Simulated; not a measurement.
Timings for C59H60: PBE0 and HSE06

The system is a periodic cell of composition C59H60. A run at the HSE06 level (119 atoms, 1×1×1 k mesh) took 92 s, on one NVIDIA GB300 GPU and 8 threads of an Arm Neoverse V2. Every run below took under five minutes.

Cell: 119 atoms, edges of 19.800 Å, angles of 90°. Single points with forces, populations and analysis of states, run with an electronic-structure code. Settings: plane waves to 420 eV with PAW; a 1×1×1 k mesh; no spin polarisation. Each run used one NVIDIA GB300 GPU and 8 threads of an Arm Neoverse V2.

Method  Gap (eV)  Largest force (eV/Å)  Wall time
HSE06   5.16      0.498                 92 s
PBE0    5.77      0.506                 89 s

No cost ratio is given, because of a GPU on a shared host.

The HSE06 run was launched with:
    dft run in.yaml --threads 8 --pin off --max-ram 118750MiB --runs-dir r --events-out ev --progress --plain --backend cuda --devices 0,

Each time is the wall time of a single run on a host shared with other jobs, which makes it rough. Other jobs may have used the GPU too. The times of the program are those of a development build of December 2026. Gaps lie between the cell's highest filled and lowest empty level on the k mesh. Results belong to these settings; their convergence is not shown here.
